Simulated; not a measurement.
# The cost of calculations on C4H7F3Si

C4H7F3Si (SMILES FC(F)(F)C1CC1[SiH3]) has 15 atoms, and is taken here as neutral and with spin multiplicity 3, which need not be its ground state. A run at the PBE0/def2-SVPD level (229 basis functions) finished in 82 s, on 2 threads of an Intel Xeon Platinum 8488C (Sapphire Rapids). Every run below took under five minutes.

Neighbour distances include: Si–C 1.87 Å, C–F 1.34 to 1.35 Å, C–C 1.50 to 1.52 Å, Si–H 1.49 Å. Single point, computed with an electronic-structure code. Settings: def2-SVPD (229 functions); unrestricted. PBE0 took 82 s on 2 threads of an Intel Xeon Platinum 8488C (Sapphire Rapids). Result: energy −744.36472 hartree.

Another geometry was used too. Neighbour distances include: Si–C 1.89 Å, C–F 1.34 to 1.35 Å, C–C 1.50 Å, Si–H 1.46 Å. Single point, computed with an electronic-structure code. Settings: def2-SVP (151 functions); unrestricted; no search from other starts. r²SCAN-D4 took 7.2 s on 2 threads of an Intel Xeon Platinum 8488C (Sapphire Rapids). Result: energy −744.68149 hartree.

The PBE0/def2-SVPD run was launched with `dft run input.yaml --threads 2 --pin off --max-ram 5220MiB --events-out events.jsonl --progress --plain --runs-dir runs`.

Each time is the wall time of a single run on a host shared with other jobs, which makes it rough. The program was a development build of December 2026, and later builds may differ in speed. Unless noted, its times include a search for a lower state from other starts. Results belong to these settings; their convergence is not shown here.
